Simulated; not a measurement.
# Timings for C2H2FSi: PBE, CCSD(T) and more

C2H2FSi has 6 atoms, and is taken here with a charge of −1 and with spin multiplicity 1. A run at the CCSD(T)/def2-TZVPPD level (196 basis functions) needed 59 s, on 2 threads of an Arm Neoverse V2. Every run below took under five minutes.

Neighbour distances: Si–C 1.90 Å, C–F 1.30 Å, C–C 1.21 Å, Si–H 1.54 Å. Single points, run with an electronic-structure code. Settings: def2-TZVPPD (196 functions). Hardware for each run: 2 threads of an Arm Neoverse V2.

| Method | Energy (hartree) | Correlation energy (hartree) | HOMO–LUMO gap (eV) | Wall time | Notes |
| --- | --- | --- | --- | --- | --- |
| PBE-D4 | −466.41111 | – | – | 2.7 s |  |
| r²SCAN-D4 | −466.62948 | – | – | 5.5 s |  |
| B3LYP-D4 | −466.78010 | – | – | 3.5 s |  |
| PBE0-D4 | −466.43493 | – | 3.67 | 3.5 s |  |
| ωB97M-V | −466.67273 | – | – | 12 s |  |
| CCSD(T) | −465.98006 | −0.73738 | – | 59 s | 8 frozen orbitals |

On like hardware and at like settings, r²SCAN-D4 took about 2.1 times as long as PBE-D4, ωB97M-V about 4.5 times and CCSD(T) about 22 times.

The CCSD(T) run was launched with `dft run in.yaml --threads 2 --pin off --events-out ev --progress --plain --max-ram 4352MiB`.

Each time is the wall time of a single run on a host shared with other jobs, which makes it rough. The times of the program are those of a development build of December 2026. Unless noted, its times include a search for a lower state from other starts. The results hold for the settings shown, and need not be converged.
